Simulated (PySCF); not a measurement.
Timings for C3H8S: BLYP and PBE0

C3H8S (SMILES [CH2]CC.[SH-]) has 12 atoms, and is taken here with a charge of −1 and with spin multiplicity 2. A run at the PBE0-D3(BJ)/ma-def2-TZVP level (194 basis functions) took 23 s in PySCF, on 1 thread of an Arm Neoverse N1. Every run below took under a minute.

Neighbour distances: C–C 1.49 to 1.53 Å, S–H 1.35 Å, C–H 1.09 to 1.11 Å. No bond of normal length joins C3H7 and HS, which come within 2.73 Å. Single points, computed with PySCF 2.14.0 (with in-house routines). Settings: ma-def2-TZVP (194 functions); unrestricted; density fitting. Each run used 1 thread of an Arm Neoverse N1.

Method       Energy (hartree)  Wall time
BLYP-D3(BJ)  −517.29294        37 s
PBE0-D3(BJ)  −517.06342        23 s

On like hardware and at like settings, PBE0-D3(BJ) took about 0.63 times as long as BLYP-D3(BJ). A ratio under one can come from fewer iterations or a quieter host. The highest filled level lies above zero in at least one run, where the extra charge is then held only by the finite basis.

Times are wall-clock times, each measured once on a shared host, where other jobs can slow it. The results hold for the settings shown, and need not be converged.
